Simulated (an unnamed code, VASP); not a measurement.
What PBE and HSE06 cost for BCl3

The system is BCl3 in a periodic box. A run at the HSE06-D3(BJ) level (4 atoms, 1×1×1 k mesh) needed 6.2 s in the unnamed code, on one NVIDIA H100 GPU and 2 threads of an AMD EPYC 7R13 (Zen 3).

Cell: 4 atoms, edges of 13.134, 13.634 and 14.134 Å, angles of 90°. Single points, computed with the unnamed code. Settings: a 1×1×1 k mesh; no spin polarisation. Hardware for each run: one NVIDIA H100 GPU and 2 threads of an AMD EPYC 7R13 (Zen 3).

Method        Basis        Gap (eV)  Largest force (eV/Å)  Wall time  Notes
PBE           PAW, 420 eV  4.95      0.041                 3.5 s      also forces
PBEsol        PAW, 420 eV  4.90      0.182                 4.0 s      also forces
r²SCAN        PAW, 500 eV  5.59      0.190                 7.6 s      also forces
HSE06-D3(BJ)  PAW, 420 eV  6.51      –                     6.2 s

No ratio to PBE is drawn for r²SCAN or HSE06-D3(BJ), since the runs differ in settings. From PBE to HSE06-D3(BJ) the gap goes from 4.95 to 6.51 eV.

The cell is the same as above. Single points with forces and stress, computed with VASP 6.6.1. Settings: a 1×1×1 k mesh; no spin polarisation. Each run used 1 MPI rank on an AMD EPYC (Zen 5).

Method        Basis                Gap (eV)  Largest force (eV/Å)  Notes
PBE           PAW (B, Cl), 420 eV  4.98      0.046
r²SCAN        PAW (B, Cl), 460 eV  5.65      0.243
HSE06-D3(BJ)  PAW (B, Cl), 420 eV  6.53      0.376                 also fields on a grid

The gap is 1.55 eV wider with HSE06-D3(BJ) than with PBE.

Each step of the HSE06-D3(BJ) (VASP) run was launched with:
    mpirun -np 1 vasp_gam > vasp.out

Times are wall-clock times, each measured once on a host shared with other jobs, which makes it rough. Other jobs may have used the GPU too. The unnamed code was a development build of December 2026, and later builds may differ in speed. Gaps lie between the cell's highest filled and lowest empty level on the k mesh. Results belong to these settings; their convergence is not shown here.
